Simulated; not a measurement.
# How long does BHLYP take for C3H6BF?

C3H6BF (SMILES C=C(C)BF) has 11 atoms, and is taken here as neutral and with spin multiplicity 3, which need not be its ground state. A run at the BHLYP/ANO-RCC-VTZP level (234 basis functions) finished in 8.5 s, on 4 threads of an Arm Neoverse V1. Every run below took under ten seconds.

Neighbour distances include: B–F 1.33 Å, C–C 1.34 to 1.50 Å, B–C 1.55 Å, C–H 1.09 Å. Single point with forces, run with an electronic-structure code. Settings: cc-pVDZ (100 functions); unrestricted. B3LYP5 took 2.0 s on 4 threads of an Arm Neoverse V1. Result: energy −242.39041 hartree, dipole 2.57 D.

Another geometry was used too. Neighbour distances: B–F 1.66 Å, C–C 1.67 to 1.87 Å, B–C 1.93 Å. No bond of normal length joins its 7 pieces, which come within 1.36 Å. The geometry need not be a minimum. Single point with forces, computed with an electronic-structure code. Settings: ANO-RCC-VTZP (234 functions); unrestricted; no search from other starts. BHLYP took 8.5 s on 4 threads of an Arm Neoverse V1. Result: energy −242.30338 hartree, dipole 2.96 D.

The BHLYP/ANO-RCC-VTZP run was launched with `dft run in.yaml --threads 4 --pin off --events-out ev --progress --plain --max-ram 10444MiB`.

Times are wall-clock times, each measured once on a host shared with other jobs, which makes it rough. The times of the program are those of a development build of December 2026. Unless noted, its times include a search for a lower state from other starts. The results hold for the settings shown, and need not be converged.
